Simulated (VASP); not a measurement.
# MgO in VASP: further runs, part 2 of 2

VASP 6.6.1. The steps go on from the part before.

## 3. Optimise, LDA

INCAR.step1

```
PREC = Accurate
ENCUT = 600
EDIFF = 1E-4
ISMEAR = 0
SIGMA = 0.05
LREAL = False
LASPH = True
ALGO = Normal
NELM = 120
LWAVE = False
LCHARG = False
GGA = CA
KPAR = 8
```

KPOINTS.step1

```
Automatic mesh
0
Gamma
  7 7 26
  0 0 0
```

POSCAR.step1

```
MgO
1.0
    2.9298869592      0.0000000000      0.0000000000
    0.0000000000      2.9298869592      0.0000000000
    1.4649434795      1.4649434795      2.0717429369
Mg O
1 1
Direct
    0.0000000000      0.0000000000      0.0000000000
    0.5000000000      0.5000000000      0.0000000000
```

KPOINTS.step2

```
Automatic mesh
0
Gamma
  7 7 1
  0 0 0
```

POSCAR.step2

```
MgO
1.0
    2.9298869592      0.0000000000      0.0000000000
    0.0000000000      2.9298869592      0.0000000000
    0.0000000000      0.0000000000     16.1434858731
Mg O
3 3
Direct
    0.2500000000      0.2500000000      0.3716669403
    0.7500000000      0.7500000000      0.5000000000
    0.2500000000      0.2500000000      0.6283330597
    0.7500000000      0.7500000000      0.3716669403
    0.2500000000      0.2500000000      0.5000000000
    0.7500000000      0.7500000000      0.6283330597
```

INCAR.step3

```
PREC = Accurate
ENCUT = 600
EDIFF = 1E-4
ISMEAR = 0
SIGMA = 0.05
LREAL = False
LASPH = True
ALGO = Normal
NELM = 120
LWAVE = False
LCHARG = False
GGA = CA
KPAR = 8
LVHAR = True
LVACPOTAV = True
LDIPOL = True
IDIPOL = 3
DIPOL = 0.5 0.5 0.5
IBRION = 2
NSW = 80
EDIFFG = -0.1
ISIF = 2
```

POSCAR.step3

```
MgO
1.0
    2.9298869592      0.0000000000      0.0000000000
    0.0000000000      2.9298869592      0.0000000000
    0.0000000000      0.0000000000     16.1434858731
Mg O
3 3
Selective dynamics
Direct
    0.2500000000      0.2500000000      0.3716669403  T T T
    0.7500000000      0.7500000000      0.5000000000  F F F
    0.2500000000      0.2500000000      0.6283330597  T T T
    0.7500000000      0.7500000000      0.3716669403  T T T
    0.2500000000      0.2500000000      0.5000000000  F F F
    0.7500000000      0.7500000000      0.6283330597  T T T
```

Potentials or basis: VASP PAW LDA potentials, release 64 (Mg, O).

On the command line:

```sh
> cat potpaw_LDA.64/Mg/POTCAR potpaw_LDA.64/O/POTCAR > POTCAR
> cp INCAR.step1 INCAR
> cp KPOINTS.step1 KPOINTS
> cp POSCAR.step1 POSCAR
> mpirun -np 8 vasp_std > vasp.out
> rm WAVECAR CHG
> cp KPOINTS.step2 KPOINTS
> cp POSCAR.step2 POSCAR
> mpirun -np 8 vasp_std > vasp.out
> rm WAVECAR CHG
> cp INCAR.step3 INCAR
> cp POSCAR.step3 POSCAR
> mpirun -np 8 vasp_std > vasp.out
```

Wall time 30 min (8 MPI ranks of Intel Xeon Platinum 8259CL at 2.50GHz (Skylake/Cascade Lake), shared host).

Caveat: least setting not reached in the range.

## 4. Elastic constants, PBEsol

INCAR

```
SYSTEM = MgO
ALGO = Normal
EDIFF = 1E-8
ENCUT = 600
GGA = PS
IBRION = 6
ISIF = 3
ISMEAR = -1
LASPH = .True.
LCHARG = .True.
LREAL = .False.
LWAVE = .False.
NBANDS = 11
NELM = 60
NFREE = 2
NSW = 1
POTIM = 0.015
PREC = Accurate
SIGMA = 0.05
```

KPOINTS

```
k-points
0
Gamma
  8 8 8
  0 0 0
```

POSCAR

```
MgO
1.0
    0.0000000000      2.0970013927      2.0970013927
    2.0970013927      0.0000000000      2.0970013927
    2.0970013927      2.0970013927      0.0000000000
Mg O
1 1
Direct
    0.0000000000      0.0000000000      0.0000000000
    0.5000000000      0.5000000000      0.5000000000
```

Potentials or basis: VASP PAW PBE potentials, release 64 (Mg, O).

On the command line:

```sh
> cat potpaw_PBE.64/Mg/POTCAR potpaw_PBE.64/O/POTCAR > POTCAR
> mpirun -np 1 vasp_std > vasp.out
```

OUTCAR:

```text
SYSTEM = MgO
   EDIFF = 1E-8
   ENCUT = 600
   GGA = PS
   IBRION = 6
   ISIF = 3
   ISMEAR = -1
   LASPH = .True.
   LREAL = .False.
   NELM = 60
   NFREE = 2
   NSW = 1
   POTIM = 0.015
   PREC = Accurate

 ion  position               nearest neighbor table
   1  0.000  0.000  0.000-   2 2.10   2 2.10   2 2.10   2 2.10   2 2.10   2 2.10
   2  0.500  0.500  0.500-   1 2.10   1 2.10   1 2.10   1 2.10   1 2.10   1 2.10

  LATTYP: Found a face centered cubic cell.
 ALAT       =     4.1940027854

  Lattice vectors:

 A1 = (   0.0000000000,   2.0970013927,   2.0970013927)
 A2 = (   2.0970013927,   0.0000000000,   2.0970013927)
 A3 = (   2.0970013927,   2.0970013927,   0.0000000000)
[... 761 lines left out ...]
  --------------------------------------------------------------------------------
  x     0.00000     0.00000     0.00000     0.00000     0.00000     0.00000
  y     0.00000     0.00000     0.00000     0.00000     0.00000     0.00000
  z     0.00000     0.00000     0.00000     0.00000     0.00000     0.00000

 INTERNAL STRAIN TENSOR FOR ION    2 for displacements in x,y,z  (eV/Angst):
          X           Y           Z          XY          YZ          ZX
  --------------------------------------------------------------------------------
  x     0.00000     0.00000     0.00000     0.00000     0.00000     0.00000
  y     0.00000     0.00000     0.00000     0.00000     0.00000     0.00000
  z     0.00000     0.00000     0.00000     0.00000     0.00000     0.00000

 Eigenvectors and eigenvalues of the dynamical matrix
 ----------------------------------------------------

   1 f  =   12.103767 THz    76.050213 2PiTHz  403.738220 cm-1    50.057137 meV
             X         Y         Z           dx          dy          dz
      0.000000  0.000000  0.000000     0.084262   -0.624154    0.000000
      2.097001  2.097001  2.097001    -0.103919    0.769761    0.000000
[... 21 lines left out ...]
   6 f/i=    0.003770 THz     0.023688 2PiTHz    0.125755 cm-1     0.015592 meV
             X         Y         Z           dx          dy          dz
      0.000000  0.000000  0.000000    -0.554403    0.543404    0.026085
      2.097001  2.097001  2.097001    -0.449533    0.440614    0.021150

--------------------------------------------------------------------------------------------------------

 ELASTIC MODULI CONTR FROM IONIC RELAXATION (kBar)
 Direction    XX          YY          ZZ          XY          YZ          ZX
 --------------------------------------------------------------------------------
 XX           0.0000      0.0000      0.0000      0.0000      0.0000      0.0000
 YY           0.0000      0.0000      0.0000      0.0000      0.0000      0.0000
 ZZ           0.0000      0.0000      0.0000      0.0000      0.0000      0.0000
 XY           0.0000      0.0000      0.0000      0.0000      0.0000      0.0000
 YZ           0.0000      0.0000      0.0000      0.0000      0.0000      0.0000
 ZX           0.0000      0.0000      0.0000      0.0000      0.0000      0.0000
 --------------------------------------------------------------------------------

 TOTAL ELASTIC MODULI (kBar)
 Direction    XX          YY          ZZ          XY          YZ          ZX
 --------------------------------------------------------------------------------
 XX        3136.5241    918.9775    918.9775     -0.0000      0.0000      0.0000
 YY         918.9775   3136.5241    918.9775      0.0000      0.0000     -0.0000
 ZZ         918.9775    918.9775   3136.5241      0.0000      0.0000      0.0000
 XY          -0.0000      0.0000      0.0000   1476.8347     -0.0000      0.0000
 YZ           0.0000      0.0000      0.0000     -0.0000   1476.8347      0.0000
 ZX           0.0000     -0.0000      0.0000      0.0000      0.0000   1476.8347
 --------------------------------------------------------------------------------
```

OSZICAR:

```text
N       E                     dE             d eps       ncg     rms          rms(c)
DAV:   1     0.200880818851E+02    0.20088E+02   -0.47917E+03   686   0.723E+02
DAV:   2    -0.130237817269E+02   -0.33112E+02   -0.32184E+02   732   0.151E+02
[... 180 lines left out ...]
DAV:   3    -0.125133239023E+02    0.52464E-03   -0.12591E-03  1484   0.298E-01    0.306E-02
DAV:   4    -0.125133294688E+02   -0.55666E-05   -0.15020E-04  1442   0.968E-02    0.207E-02
DAV:   5    -0.125133273932E+02    0.20757E-05   -0.55242E-06  1451   0.202E-02    0.104E-02
DAV:   6    -0.125133268301E+02    0.56305E-06   -0.24195E-06  1442   0.140E-02    0.933E-04
DAV:   7    -0.125133268303E+02   -0.23215E-09   -0.14904E-07  1445   0.330E-03    0.810E-04
DAV:   8    -0.125133268279E+02    0.24301E-08   -0.58276E-09   724   0.622E-04
  17 F= -.12513327E+02 E0= -.12513327E+02  d E =-.213521E-10
```

It took 75 s on 1 thread of Intel Xeon Platinum 8559C (Emerald Rapids), shared host; peak memory 0.2 GiB.

Results:

```
Elastic constants C11, C12, C44                         : 315, 94, 148 GPa
Voigt bulk modulus                                      : 167 GPa
Highest phonon frequency at Γ, LO-TO splitting left out : 404 cm⁻¹
```

Phonon frequencies in cm⁻¹ (negative: imaginary):
```
              q point        frequencies
(0.000, 0.000, 0.000)  0 0 0 404 404 404
```

Elastic tensor in Voigt notation (GPa, in the Cartesian axes of the cell as first typed):
```
315  94  94   0   0   0
 94 315  94   0   0   0
 94  94 315   0   0   0
  0   0   0 148   0   0
  0   0   0   0 148   0
  0   0   0   0   0 148
```

Clamped-ion elastic tensor (GPa):
```
315  94  94   0   0   0
 94 315  94   0   0   0
 94  94 315   0   0   0
  0   0   0 148   0   0
  0   0   0   0 148   0
  0   0   0   0   0 148
```

On the elastic constants: the cell is under a pressure of 1.6 GPa, the mean of the first three numbers on OUTCAR's first "in kB" line. With IBRION = 6, VASP's tables follow a convention in which the nine constants of the upper-left block (C11, C12, …, C33) lack the cell's pressure, while stability, moduli and sound speeds follow from the slopes of stress against strain, which include it. So 1.6 GPa was added to those nine, and the others, such as C44, are unchanged. That makes C11 315 GPa in place of 314, and the Voigt bulk modulus 167 GPa in place of 166. The table in the OUTCAR excerpt is as VASP printed it.

Caveat: the cell is under stress, which shifts elastic constants; the PAW data sets were made with another functional, which shifts forces and pressure a little.
